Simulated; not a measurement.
# How long does CCSD(T) take for CH2NNa?

CH2NNa (SMILES [CH]1=[NH+][Na-]1) has 5 atoms, and is taken here as neutral and with spin multiplicity 1. A run at the CCSD(T)/def2-TZVPP level (122 basis functions) took 6.9 s, on 1 thread of an Arm Neoverse V2.

Neighbour distances include: Na–N 2.19 Å, Na–C 2.20 Å, C–N 1.28 Å, N–H 1.04 Å. Single points, computed with an electronic-structure code. Hardware for each run: 1 thread of an Arm Neoverse V2.

| Method | Basis | Energy (hartree) | HOMO–LUMO gap (eV) | Wall time | Notes |
| --- | --- | --- | --- | --- | --- |
| r²SCAN-D4 | def2-SVP (53 functions) | −256.08068 | 2.21 | 1.3 s | no search from other starts |
| HF | STO-3G (21 functions) | −252.06975 | – | 0.08 s |  |

No ratio is drawn from the two times, since the runs differ in settings.

Another geometry was used too. Neighbour distances include: Na–N 2.22 Å, Na–C 2.25 Å, C–N 1.30 Å, N–H 1.04 Å. Single point, run with an electronic-structure code. Settings: def2-TZVPP (122 functions). CCSD(T) (3 frozen orbitals) took 6.9 s on 1 thread of an Arm Neoverse V2. Result: energy −255.89519 hartree, correlation energy −0.57930 hartree.

The CCSD(T)/def2-TZVPP run was launched with `dft run input.yaml --threads 1 --pin off --max-ram 2610MiB --events-out events.jsonl --progress --plain --runs-dir runs`.

Each time is the wall time of a single run on a shared host, where other jobs can slow it. The program was a development build of December 2026, and later builds may differ in speed. Unless noted, its times include a search for a lower state from other starts. Results belong to these settings; their convergence is not shown here.
